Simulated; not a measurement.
# BaTiO3: results and run times by method

The system is a crystal of composition BaTiO3. A relaxation of cell and atoms at the r²SCAN+rVV10 level (10 atoms, 6×6×6 k mesh) finished in 3.6 min, on 4 threads of an Arm Neoverse V1. Every run below took under five minutes.

Starting cell: 10 atoms, space group R-3, edges of 5.402, 5.402 and 6.371 Å, angles of 90°, 115.1° and 120°, 14.04 Å³ per atom. Relaxation of cell and atoms, computed with an electronic-structure code. Settings: plane waves to 500 eV with PAW; a 6×6×6 k mesh; no spin polarisation. r²SCAN+rVV10 took 3.6 min on 4 threads of an Arm Neoverse V1. Result: relaxed volume 14.19 Å³/atom, gap 3.98 eV.

Starting cell: 10 atoms, edges of 5.444, 5.445 and 5.943 Å, angles of 90.4°, 116.8° and 119.3°, 13.11 Å³ per atom. Relaxation of cell and atoms, computed with an electronic-structure code. Settings: plane waves to 420 eV with PAW; a 6×6×4 k mesh; no spin polarisation. PBEsol took 4.1 min on 4 threads of an Arm Neoverse V1. Result: relaxed volume 14.04 Å³/atom, gap 3.59 eV.

The r²SCAN+rVV10 run was launched with `dft run input.yaml --threads 4 --pin off --max-ram 4608MiB --backend cpu --events-out ev --progress --plain --runs-dir out`.

Times are wall-clock times, each measured once on a shared host, where other jobs can slow it. The times of the program are those of a development build of December 2026. Gaps are read on the k mesh, which can miss the band edges. The results hold for the settings shown, and need not be converged.
